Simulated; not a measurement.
How long does r²SCAN take for C2AlO?

C2AlO (SMILES [C]#[C][Al+][O-]) has 4 atoms, and is taken here as neutral and with spin multiplicity 2. A run at the r²SCAN-D4/def2-SVP level (60 basis functions) needed 2.5 s, on 1 thread of an Arm Neoverse V1. Every run below took under ten seconds.

Neighbour distances: Al–O 1.57 Å, Al–C 1.95 Å, C–C 1.21 Å. Single points, computed with an electronic-structure code. Settings: unrestricted. Each run used 1 thread of an Arm Neoverse V1.

Method     Basis                    Energy (hartree)  Wall time  Notes
r²SCAN-D4  def2-SVP (60 functions)  −393.36982        2.5 s      no search from other starts
HF         STO-3G (24 functions)    −387.43865        1.4 s

No cost ratio is given, since the runs differ in settings. ⟨S²⟩ of the unrestricted determinant reaches 1.31, against 0.75 for a pure spin state.

The r²SCAN-D4/def2-SVP run was launched with:
    dft run input.yaml --threads 1 --pin off --max-ram 2610MiB --events-out events.jsonl --progress --plain --runs-dir runs

Each time is the wall time of a single run on a host shared with other jobs, which makes it rough. The times of the program are those of a development build of December 2026. Unless noted, its times include a search for a lower state from other starts. The results hold for the settings shown, and need not be converged.
